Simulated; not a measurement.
# Li3WN3 at 2 levels of theory: results, times and hardware

The system is a crystal of composition Li3WN3. A run at the r²SCAN level (7 atoms, 12×12×12 k mesh) finished in 30 s, on 1 thread of an Intel Xeon 6975P-C (Granite Rapids). Every run below took under five minutes.

Starting cell: 7 atoms, space group I4mm, edges of 5.522 Å, angles of 138°, 138° and 60.9°, 10.64 Å³ per atom. Relaxation of cell and atoms, run with an electronic-structure code. Settings: plane waves to 420 eV with PAW; a 12×12×12 k mesh; no spin polarisation. PBE took 2.4 min on 1 thread of an Intel Xeon 6975P-C (Granite Rapids). Result: relaxed volume 10.68 Å³/atom, no gap.

Another cell: 7 atoms, space group I4mm, edges of 5.571 Å, angles of 138.6°, 138.6° and 59.9°, 10.68 Å³ per atom. Single point with forces and stress, run with an electronic-structure code. Settings: plane waves to 500 eV with PAW; a 12×12×12 k mesh; no spin polarisation. r²SCAN took 30 s on 1 thread of an Intel Xeon 6975P-C (Granite Rapids). Result: no gap, pressure −3.2 GPa, largest force 0.493 eV/Å.

The r²SCAN run was launched with `dft run input.yaml --threads 1 --pin off --max-ram 2560MiB --backend cpu --events-out ev --progress --plain --runs-dir out`.

Each time is the wall time of a single run on a host shared with other jobs, which makes it rough. The program was a development build of December 2026, and later builds may differ in speed. The results hold for the settings shown, and need not be converged.
